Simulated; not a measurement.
The cost of calculations on C6H9Ga

C6H9Ga has 16 atoms, and is taken here with a charge of −1 and with spin multiplicity 2. A run at the PBE0-D4/def2-TZVPD level (357 basis functions) needed 29 s, on 4 threads of an Arm Neoverse V1.

Neighbour distances: Ga–C 1.96 to 1.97 Å, C–C 1.34 Å, C–H 1.10 Å. Single points, run with an electronic-structure code. Settings: def2-TZVPD (357 functions); unrestricted; no search from other starts. Hardware for each run: 4 threads of an Arm Neoverse V1.

Method   Energy (hartree)  Wall time  Notes
PBE-D4   −2158.32243       13 s       started from an earlier run
PBE0-D4  −2158.38185       29 s

No cost ratio is given, since the runs differ in settings. The highest filled level lies above zero in at least one run, where the extra charge is then held only by the finite basis.

The PBE0-D4 run was launched with:
    dft run in.yaml --threads 4 --pin off --events-out ev --progress --plain --max-ram 4787MiB

Times are wall-clock times, each measured once on a shared host, where other jobs can slow it. The times of the program are those of a development build of December 2026. Results belong to these settings; their convergence is not shown here.
